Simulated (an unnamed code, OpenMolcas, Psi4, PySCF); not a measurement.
# Cl2: results and run times by method

Cl2 has 2 atoms, and is taken here with a charge of −1 and with spin multiplicity 2. A run at the CCSD(T)/aug-cc-pVTZ level (100 basis functions) finished in 20 s in the unnamed code, on 1 thread of an Arm Neoverse V2.

Neighbour distances: Cl–Cl 1.98 Å. Single points, run with the unnamed code. Settings: unrestricted.

| Method | Basis | Energy (hartree) | Correlation energy (hartree) | Wall time | Hardware | Notes |
| --- | --- | --- | --- | --- | --- | --- |
| PBE | aug-cc-pVTZ (100 functions) | −920.06478 | – | 6.6 s | 1 thread, Arm Neoverse V2 |  |
| revPBE | aug-cc-pVTZ (100 functions) | −920.26967 | – | 6.3 s | 1 thread, Arm Neoverse V2 |  |
| r²SCAN | aug-cc-pVTZ (100 functions) | −920.37326 | – | 16 s | 1 thread, Arm Neoverse V2 |  |
| HF | aug-cc-pVTZ (100 functions) | −919.00134 | – | 3.3 s | 1 thread, Arm Neoverse V2 |  |
| HSE06 | aug-cc-pVTZ (100 functions) | −920.11876 | – | 11 s | 1 thread, Arm Neoverse V2 |  |
| PBE0 | aug-cc-pVTZ (100 functions) | −920.13393 | – | 9.9 s | 1 thread, Arm Neoverse V2 |  |
| ωB97M-V | aug-cc-pVTZ (100 functions) | −920.38522 | – | 53 s | 1 thread, Arm Neoverse V2 |  |
| B2PLYP | aug-cc-pVTZ (100 functions) | −920.17634 | – | 11 s | 1 thread, Arm Neoverse V2 | 10 frozen orbitals |
| MP2 | aug-cc-pVTZ (100 functions) | −919.41155 | −0.41021 | 3.3 s | 1 thread, Arm Neoverse V2 | 10 frozen orbitals |
| RPA@PBE | aug-cc-pVTZ (100 functions) | −919.64839 | −0.66889 | 9.6 s | 1 thread, Arm Neoverse V2 | 10 frozen orbitals |
| CCSD(T) | aug-cc-pVTZ (100 functions) | −919.45796 | −0.45661 | 20 s | 1 thread, Arm Neoverse V2 | 10 frozen orbitals |
| CCSDT | STO-3G (18 functions) | −908.97678 | 0.00000 | 0.22 s | 1 thread, Arm Neoverse V1 | 10 frozen orbitals |
| CCSDT(Q) | STO-3G (18 functions) | −908.97678 | 0.00000 | 0.26 s | 1 thread, Arm Neoverse V1 | 10 frozen orbitals |
| CCSDTQ | STO-3G (18 functions) | −908.97678 | 0.00000 | 0.70 s | 1 thread, Arm Neoverse V1 | 10 frozen orbitals |
| full CI | STO-3G (18 functions) | −908.97678 | – | 0.10 s | 1 thread, Arm Neoverse V1 | 10 frozen orbitals |

No ratio to PBE/aug-cc-pVTZ is drawn for the higher levels, because of different hardware or settings or searches for a lower state. The highest filled level lies above zero in at least one run, where the extra charge is then held only by the finite basis. MP2/aug-cc-pVTZ gives 90 % of the correlation energy of CCSD(T)/aug-cc-pVTZ.

The geometry is the same as above. Single points, computed with Psi4 1.11. Settings: aug-cc-pVTZ (100 functions); unrestricted. Each run used 1 thread of an Intel Xeon at 2.5 GHz (Skylake/Cascade Lake).

| Method | Energy (hartree) | Correlation energy (hartree) | Notes |
| --- | --- | --- | --- |
| revPBE | −920.26967 | – |  |
| r²SCAN | −920.37316 | – |  |
| HF | −919.00134 | – | also forces |
| B3LYP | −920.46760 | – |  |
| B2PLYP | −920.17636 | – | 10 frozen orbitals; density fitting for correlation |
| MP2 | −919.41155 | −0.41021 | 10 frozen orbitals |
| MP3 | −919.44019 | −0.43885 | 10 frozen orbitals |
| CCSD(T) | −919.45796 | −0.45661 | 10 frozen orbitals |

The highest filled level lies above zero in at least one run, where the extra charge is then held only by the finite basis. MP2 gives 90 % of the correlation energy of CCSD(T).

The geometry is the same as above. Single points, computed with PySCF 2.14.0. Settings: aug-cc-pVTZ (100 functions); unrestricted. Hardware for each run: 1 thread of an Arm Neoverse V2.

| Method | Energy (hartree) | Correlation energy (hartree) | Notes |
| --- | --- | --- | --- |
| PBE | −920.06478 | – |  |
| r²SCAN | −920.37326 | – |  |
| PBE0 | −920.13393 | – |  |
| B2PLYP | −920.17634 | – | 10 frozen orbitals |
| CCSD(T) | −919.45796 | −0.45661 | 10 frozen orbitals |

The highest filled level lies above zero in at least one run, where the extra charge is then held only by the finite basis.

The geometry is the same as above. Single points, run with OpenMolcas 26.06. Settings: aug-cc-pVTZ (100 functions); unrestricted. Each run used 1 thread of an Arm Neoverse V2.

| Method | Energy (hartree) |
| --- | --- |
| PBE | −920.06478 |
| r²SCAN | −920.37332 |
| HF | −919.00134 |
| PBE0 | −920.13393 |

The highest filled level lies above zero in at least one run, where the extra charge is then held only by the finite basis.

The CCSD(T)/aug-cc-pVTZ (unnamed code) run was launched with `dft run job.yaml --threads 1 --pin off --max-ram 3480MiB --events-out events.jsonl --progress --plain --runs-dir runs`.

Each time is the wall time of a single run on a shared host, where other jobs can slow it. The unnamed code was a development build of December 2026, and later builds may differ in speed. Unless noted, its times include a search for a lower state from other starts. Results belong to these settings; their convergence is not shown here.
